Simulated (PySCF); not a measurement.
# The cost of calculations on C7H13BO

C7H13BO (SMILES CB1CCC(C=O)CC1) has 22 atoms, and is taken here as neutral and with spin multiplicity 1. An NMR calculation at the B3LYP/6-31G* level (152 basis functions) needed 44 s in PySCF, on 1 thread of an Arm Neoverse N1. Every run below took under a minute.

Neighbour distances: C–O 1.20 Å, C–C 1.50 to 1.53 Å, B–C 1.57 to 1.58 Å, C–H 1.09 to 1.11 Å. NMR calculations, run with PySCF 2.14.0 (with in-house routines). Settings: 6-31G* (152 functions); density fitting. Hardware for each run: 1 thread of an Arm Neoverse N1.

| Method | Mean C shielding (ppm) | Mean H shielding (ppm) | HOMO–LUMO gap (eV) | Wall time | Notes |
| --- | --- | --- | --- | --- | --- |
| PBE | 139.2 | 30.02 | 3.97 | 40 s |  |
| B3LYP | 139.9 | 30.32 | 6.23 | 44 s | also field gradients |

No cost ratio is given, since the runs differ in settings.

Each time is the wall time of a single run on a shared host, where other jobs can slow it. The results hold for the settings shown, and need not be converged.
